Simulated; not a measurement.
# How long does r²SCAN take for CH3AgF3P?

CH3AgF3P has 9 atoms, and is taken here as neutral and with spin multiplicity 3, which need not be its ground state. A run at the r²SCAN-D4/def2-SVP level (120 basis functions) took 4.8 s, on 2 threads of an Arm Neoverse V2.

Neighbour distances include: Ag–P 2.58 Å, Ag–F 2.09 Å, Ag–C 2.17 Å, P–F 1.60 to 1.63 Å. Single points, run with an electronic-structure code. Settings: unrestricted. Each one ran with 2 threads of an Arm Neoverse V2.
- r²SCAN-D4 (def2-SVP, 120 functions; no search from other starts; core potential): 4.8 s; energy −827.22060 hartree
- HF (STO-3G, 59 functions): 7.5 s; energy −5816.70290 hartree

No cost ratio is given, since the runs differ in settings.

The r²SCAN-D4/def2-SVP run was launched with `dft run input.yaml --threads 2 --pin off --max-ram 5220MiB --events-out events.jsonl --progress --plain --runs-dir runs`.

Times are wall-clock times, each measured once on a host shared with other jobs, which makes it rough. The times of the program are those of a development build of December 2026. Unless noted, its times include a search for a lower state from other starts. The results hold for the settings shown, and need not be converged.
